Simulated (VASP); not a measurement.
# Pt (Fm-3m) in VASP: a series of runs, part 2 of 2

VASP 6.6.1. The steps go on from the part before.

## 4. Elastic constants, LDA

Input file INCAR:

```
SYSTEM = Pt
PREC = Accurate
ENCUT = 600
EDIFF = 1E-8
ISMEAR = -1
SIGMA = 0.05
LREAL = .False.
LASPH = .True.
NELM = 100
ALGO = Normal
ISIF = 3
LWAVE = .False.
LCHARG = .False.
GGA = CA
IBRION = 6
NFREE = 2
POTIM = 0.015
NSW = 1
```

Input file KPOINTS:

```
regular mesh
0
Gamma
  9 9 9
  0 0 0
```

Input file POSCAR:

```
Pt
1.0
    0.0000000000      1.9609000000      1.9609000000
    1.9609000000      0.0000000000      1.9609000000
    1.9609000000      1.9609000000      0.0000000000
Pt
1
Direct
    0.0000000000      0.0000000000      0.0000000000
```

Potentials or basis: VASP PAW LDA potentials, release 64 (Pt).

Launch:

```
$ cat potpaw_LDA.64/Pt/POTCAR > POTCAR
$ mpirun -np 1 vasp_std > vasp.out
```

OUTCAR:

```text
SYSTEM = Pt
   PREC = Accurate
   ENCUT = 600
   EDIFF = 1E-8
   ISMEAR = -1
   LREAL = .False.
   LASPH = .True.
   NELM = 100
   ISIF = 3
   GGA = CA
   IBRION = 6
   NFREE = 2
   POTIM = 0.015
   NSW = 1

 ion  position               nearest neighbor table
   1  0.000  0.000  0.000-

  LATTYP: Found a face centered cubic cell.
 ALAT       =     3.9218000000

  Lattice vectors:

 A1 = (   0.0000000000,   1.9609000000,   1.9609000000)
 A2 = (   1.9609000000,   0.0000000000,   1.9609000000)
 A3 = (   1.9609000000,   1.9609000000,   0.0000000000)

Analysis of symmetry for initial positions (statically):
=====================================================================
 Subroutine PRICEL returns:
 Original cell was already a primitive cell.

 Routine SETGRP: Setting up the symmetry group for a
 face centered cubic supercell.

 Subroutine GETGRP returns: Found 48 space group operations
[... 9 lines left out ...]

 Routine SETGRP: Setting up the symmetry group for a
 face centered cubic supercell.

 Subroutine GETGRP returns: Found 48 space group operations
[... 11 lines left out ...]
                                     Primitive cell

  volume of cell :      15.0798

  direct lattice vectors                    reciprocal lattice vectors
     0.000000000  1.960900000  1.960900000    -0.254984956  0.254984956  0.254984956
[... 611 lines left out ...]
      5      11.4113      0.01337
      6      12.0865      0.00000
      7      21.0772      0.00000
      8      22.8772      0.00000
      9      22.8772      0.00000

 [... further k-points ...]
[... 5 lines left out ...]
  --------------------------------------------------------------------------------------
  -------------------------------------------------------------------------------------
  Total       -0.5489194     -0.5489194     -0.5489194      0.0000000     -0.0000000     -0.0000000
  in kB      -58.3207159    -58.3207159    -58.3207159      0.0000000     -0.0000000     -0.0000000
  external PRESSURE =     -58.3207159 kB  Pullay stress =       0.0000000 kB
[... 16 lines left out ...]
  FREE ENERGIE OF THE ION-ELECTRON SYSTEM (eV)
  ---------------------------------------------------
  free  energy   TOTEN  =        -7.5363985346 eV

  energy  without entropy=       -7.5248011935  energy(sigma->0) =       -7.53059986

 INTERNAL STRAIN TENSORS FROM STRAINED CELLS
 ============================================

 INTERNAL STRAIN TENSOR FOR ION    1 for displacements in x,y,z  (eV/Angst):
          X           Y           Z          XY          YZ          ZX
  --------------------------------------------------------------------------------
  x     0.00000    -0.00000    -0.00000     0.00000     0.00000     0.00000
  y     0.00000    -0.00000    -0.00000     0.00000     0.00000     0.00000
  z    -0.00000     0.00000     0.00000     0.00000    -0.00000     0.00000

 INTERNAL STRAIN TENSORS FROM DISPLACED ATOMS
 ============================================

 INTERNAL STRAIN TENSOR FOR ION    1 for displacements in x,y,z  (eV/Angst):
          X           Y           Z          XY          YZ          ZX
  --------------------------------------------------------------------------------
  x     0.00000     0.00000     0.00000     0.00000     0.00000     0.00000
  y     0.00000     0.00000     0.00000     0.00000     0.00000     0.00000
  z     0.00000     0.00000     0.00000     0.00000     0.00000     0.00000

 Eigenvectors and eigenvalues of the dynamical matrix
 ----------------------------------------------------

   1 f  =    0.000000 THz     0.000000 2PiTHz    0.000000 cm-1     0.000000 meV
             X         Y         Z           dx          dy          dz
      0.000000  0.000000  0.000000     0.707107   -0.707107    0.000000

   2 f  =    0.000000 THz     0.000000 2PiTHz    0.000000 cm-1     0.000000 meV
             X         Y         Z           dx          dy          dz
      0.000000  0.000000  0.000000    -0.707107   -0.707107    0.000000

   3 f  =    0.000000 THz     0.000000 2PiTHz    0.000000 cm-1     0.000000 meV
             X         Y         Z           dx          dy          dz
      0.000000  0.000000  0.000000     0.000000    0.000000    1.000000

--------------------------------------------------------------------------------------------------------

 ELASTIC MODULI CONTR FROM IONIC RELAXATION (kBar)
 Direction    XX          YY          ZZ          XY          YZ          ZX
 --------------------------------------------------------------------------------
 XX           0.0000      0.0000      0.0000      0.0000      0.0000      0.0000
 YY           0.0000      0.0000      0.0000      0.0000      0.0000      0.0000
 ZZ           0.0000      0.0000      0.0000      0.0000      0.0000      0.0000
 XY           0.0000      0.0000      0.0000      0.0000      0.0000      0.0000
 YZ           0.0000      0.0000      0.0000      0.0000      0.0000      0.0000
 ZX           0.0000      0.0000      0.0000      0.0000      0.0000      0.0000
 --------------------------------------------------------------------------------

 TOTAL ELASTIC MODULI (kBar)
 Direction    XX          YY          ZZ          XY          YZ          ZX
 --------------------------------------------------------------------------------
 XX        3723.6933   2385.6147   2385.6147     -0.0000      0.0000      0.0000
 YY        2385.6147   3723.6933   2385.6147      0.0000      0.0000      0.0000
 ZZ        2385.6147   2385.6147   3723.6933     -0.0000      0.0000      0.0000
 XY          -0.0000      0.0000     -0.0000    727.9910      0.0000      0.0000
 YZ           0.0000      0.0000      0.0000      0.0000    727.9910      0.0000
 ZX           0.0000      0.0000      0.0000      0.0000      0.0000    727.9910
 --------------------------------------------------------------------------------
```

It took 89 s on 1 thread of Intel Xeon Platinum 8488C (Sapphire Rapids), shared host; peak memory 0.21 GiB.

Results:

```yaml
Elastic_constants_C11_C12_C44: 367, 233, 73 GPa
Voigt_bulk_modulus: 277 GPa
```

Elastic tensor in Voigt notation (GPa, in the Cartesian axes of the cell as first typed):
```
367 233 233   0   0   0
233 367 233   0   0   0
233 233 367   0   0   0
  0   0   0  73   0   0
  0   0   0   0  73   0
  0   0   0   0   0  73
```

Clamped-ion elastic tensor (GPa):
```
367 233 233   0   0   0
233 367 233   0   0   0
233 233 367   0   0   0
  0   0   0  73   0   0
  0   0   0   0  73   0
  0   0   0   0   0  73
```

On the elastic constants: the cell is under a tension of 5.8 GPa (a pressure of −5.8 GPa), the mean of the first three numbers on OUTCAR's first "in kB" line. That line isn't among those quoted here. VASP's IBRION = 6 tables leave the pressure out of the nine constants of the upper-left block (C11, C12, …, C33). This is a convention, and it matters only for a stressed cell: the moduli and the test of stability need the slopes of stress against strain, which include it. So 5.8 GPa was taken from those nine, and the others, such as C44, are unchanged. That makes C11 367 GPa in place of 372, and the Voigt bulk modulus 277 GPa in place of 283. The table in the OUTCAR excerpt is as VASP printed it.

Caveat: the cell is under stress, which shifts elastic constants. The run has no spin-orbit coupling, so splittings on Pt are missing.

## 5. Elastic constants, PBE

Edit INCAR of step 4 so:

```diff
@@ -9,3 +9,3 @@
 NELM = 100
-ALGO = Normal
+ALGO = Fast
 ISIF = 3
@@ -13,3 +13,4 @@
 LCHARG = .False.
-GGA = CA
+GGA = PE
+NBANDS = 11
 IBRION = 6
```

Input file KPOINTS:

```
Automatic mesh
0
Gamma
  9 9 9
  0 0 0
```

POSCAR is that of step 4.

Potentials or basis: VASP PAW PBE potentials, release 64 (Pt).

Launch:

```
$ cat potpaw_PBE.64/Pt/POTCAR > POTCAR
$ mpirun -np 1 vasp_std > vasp.out
```

OUTCAR:

```text
SYSTEM = Pt
   PREC = Accurate
   ENCUT = 600
   EDIFF = 1E-8
   ISMEAR = -1
   LREAL = .False.
   LASPH = .True.
   NELM = 100
   ISIF = 3
   GGA = PE
   IBRION = 6
   NFREE = 2
   POTIM = 0.015
   NSW = 1

 ion  position               nearest neighbor table
   1  0.000  0.000  0.000-

  LATTYP: Found a face centered cubic cell.
 ALAT       =     3.9218000000
[... 771 lines left out ...]
      0.000000  0.000000  0.000000     0.351123   -0.936329    0.000000

   2 f  =    0.000000 THz     0.000000 2PiTHz    0.000000 cm-1     0.000000 meV
             X         Y         Z           dx          dy          dz
      0.000000  0.000000  0.000000    -0.936329   -0.351123    0.000000

   3 f  =    0.000000 THz     0.000000 2PiTHz    0.000000 cm-1     0.000000 meV
             X         Y         Z           dx          dy          dz
      0.000000  0.000000  0.000000     0.000000    0.000000    1.000000

--------------------------------------------------------------------------------------------------------

 ELASTIC MODULI CONTR FROM IONIC RELAXATION (kBar)
 Direction    XX          YY          ZZ          XY          YZ          ZX
 --------------------------------------------------------------------------------
 XX           0.0000      0.0000      0.0000      0.0000      0.0000      0.0000
 YY           0.0000      0.0000      0.0000      0.0000      0.0000      0.0000
 ZZ           0.0000      0.0000      0.0000      0.0000      0.0000      0.0000
 XY           0.0000      0.0000      0.0000      0.0000      0.0000      0.0000
 YZ           0.0000      0.0000      0.0000      0.0000      0.0000      0.0000
 ZX           0.0000      0.0000      0.0000      0.0000      0.0000      0.0000
 --------------------------------------------------------------------------------

 TOTAL ELASTIC MODULI (kBar)
 Direction    XX          YY          ZZ          XY          YZ          ZX
 --------------------------------------------------------------------------------
 XX        3831.9141   2464.9733   2464.9733     -0.0000     -0.0000      0.0000
 YY        2464.9733   3831.9141   2464.9733     -0.0000     -0.0000      0.0000
 ZZ        2464.9733   2464.9733   3831.9141     -0.0000     -0.0000     -0.0000
 XY          -0.0000     -0.0000     -0.0000    817.9265      0.0000      0.0000
 YZ          -0.0000     -0.0000     -0.0000      0.0000    817.9265      0.0000
 ZX           0.0000      0.0000     -0.0000      0.0000      0.0000    817.9265
 --------------------------------------------------------------------------------
```

stdout:

```text
POSCAR found type information on POSCAR Pt
 POSCAR found :  1 types and       1 ions
 scaLAPACK will be used
 LDA part: xc-table for (Slater+PW92), standard interpolation
 POSCAR, INCAR and KPOINTS ok, starting setup
 FFT: planning ... GRIDC
 FFT: planning ... GRID_SOFT
 FFT: planning ... GRID
 WAVECAR not read
 entering main loop
 Found     1 degrees of freedom:
 Adding 6 more for cell shape distortion
 Finite differences POTIM= 0.01500 DOF=   7
 bond charge predicted
 Finite differences progress:
 bond charge predicted
 Finite differences progress:
 bond charge predicted
 Finite differences progress:
 bond charge predicted
 Finite differences progress:
 bond charge predicted
 Finite differences progress:
 bond charge predicted
 Finite differences progress:
 bond charge predicted
 Finite differences progress:
 bond charge predicted
 Finite differences progress:
 bond charge predicted
 Finite differences progress:
 bond charge predicted
 Finite differences progress:
 bond charge predicted
 Finite differences progress:
 bond charge predicted
 Finite differences progress:
 bond charge predicted
 Finite differences progress:
 bond charge predicted
 Finite differences progress:
```

Run time: 2.4 min. Hardware: 1 thread of Intel Xeon Platinum 8488C (Sapphire Rapids), shared host; peak memory 0.21 GiB.

What came out:

- Elastic constants C11, C12, C44: 392, 256, 82 GPa
- Voigt bulk modulus: 301 GPa

Elastic tensor in Voigt notation (GPa, in the Cartesian axes of the cell as first typed):
```
392 256 256   0   0   0
256 392 256   0   0   0
256 256 392   0   0   0
  0   0   0  82   0   0
  0   0   0   0  82   0
  0   0   0   0   0  82
```

Clamped-ion elastic tensor (GPa):
```
392 256 256   0   0   0
256 392 256   0   0   0
256 256 392   0   0   0
  0   0   0  82   0   0
  0   0   0   0  82   0
  0   0   0   0   0  82
```

On the elastic constants: here the cell is under a pressure of 9.3 GPa, so 9.3 GPa was added to the nine constants of the upper-left block (C11, C12, …, C33). That makes C11 392 GPa in place of 383, and the Voigt bulk modulus 301 GPa in place of 292. The table in the OUTCAR excerpt is as VASP printed it.

Caveat: the cell is under stress, which shifts elastic constants. Spin-orbit coupling is left out, which matters for the levels of Pt.
